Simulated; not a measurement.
K2SiAs2: results and run times by method

The system is a crystal of composition K2SiAs2. A relaxation of cell and atoms at the r²SCAN+rVV10 level (5 atoms, 6×6×2 k mesh) needed 2.5 min, on 2 threads of an Intel Xeon at 2.5 GHz (Skylake/Cascade Lake). Every run below took under five minutes.

Starting cell: 5 atoms, space group P-3m1, edges of 4.377, 4.377 and 9.928 Å, angles of 90°, 90° and 120°, 32.95 Å³ per atom. Relaxation of cell and atoms, run with an electronic-structure code. Settings: plane waves to 500 eV with PAW; a 6×6×2 k mesh; no spin polarisation. r²SCAN+rVV10 took 2.5 min on 2 threads of an Intel Xeon at 2.5 GHz (Skylake/Cascade Lake). Result: relaxed volume 33.36 Å³/atom, no gap.

Starting cell: 5 atoms, space group P-3m1, edges of 4.694, 4.694 and 7.780 Å, angles of 90°, 90° and 120°, 29.69 Å³ per atom. Relaxation of cell and atoms, run with an electronic-structure code. Further output: fields on a grid. Settings: plane waves to 420 eV with PAW; a 6×6×4 k mesh; no spin polarisation. PBEsol took 3.2 min on 2 threads of an Intel Xeon at 2.5 GHz (Skylake/Cascade Lake). Result: relaxed volume 32.95 Å³/atom, no gap.

The r²SCAN+rVV10 run was launched with:
    dft run input.yaml --threads 2 --pin off --max-ram 2211MiB --backend cpu --events-out ev --progress --plain --runs-dir out

Times are wall-clock times, each measured once on a shared host, where other jobs can slow it. The times of the program are those of a development build of December 2026. Results belong to these settings; their convergence is not shown here.
